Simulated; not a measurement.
# Timings for SnSi3H9F: r²SCAN, CCSD(T) and more

SnSi3H9F (SMILES F[SiH2][SnH2][SiH2][SiH3]) has 14 atoms, and is taken here as neutral and with spin multiplicity 1. A run at the CCSD(T)/def2-SVP level (139 basis functions) took 38 s, on 2 threads of an Arm Neoverse V1. Every run below took under a minute.

Neighbour distances include: Sn–Si 2.57 Å, Si–Si 2.35 Å, Si–F 1.64 Å, Sn–H 1.72 Å. Single points, computed with an electronic-structure code. Settings: core potential. Each one ran with 2 threads of an Arm Neoverse V1.
- MP2 (def2-TZVPP, 333 functions; 20 frozen orbitals): 17 s; energy −1185.91780 hartree, correlation energy −0.96349 hartree
- CCSD(T) (def2-SVP, 139 functions; 20 frozen orbitals): 38 s; energy −1185.20589 hartree, correlation energy −0.70104 hartree

No ratio is drawn from the two times, since the runs differ in settings.

Another geometry was used too. Neighbour distances include: Sn–Si 2.54 to 2.56 Å, Si–Si 2.31 Å, Si–F 1.61 Å, Sn–H 1.70 Å. Single point, computed with an electronic-structure code. Settings: def2-SVP (139 functions); no search from other starts; core potential. r²SCAN-D4 took 3.3 s on 2 threads of an Arm Neoverse V1. Result: energy −1187.65373 hartree, HOMO–LUMO gap 5.08 eV.

The CCSD(T)/def2-SVP run was launched with `dft run input.yaml --threads 2 --pin off --max-ram 6090MiB --events-out events.jsonl --progress --plain --runs-dir runs`.

Times are wall-clock times, each measured once on a host shared with other jobs, which makes it rough. The times of the program are those of a development build of December 2026. Unless noted, its times include a search for a lower state from other starts. The results hold for the settings shown, and need not be converged.
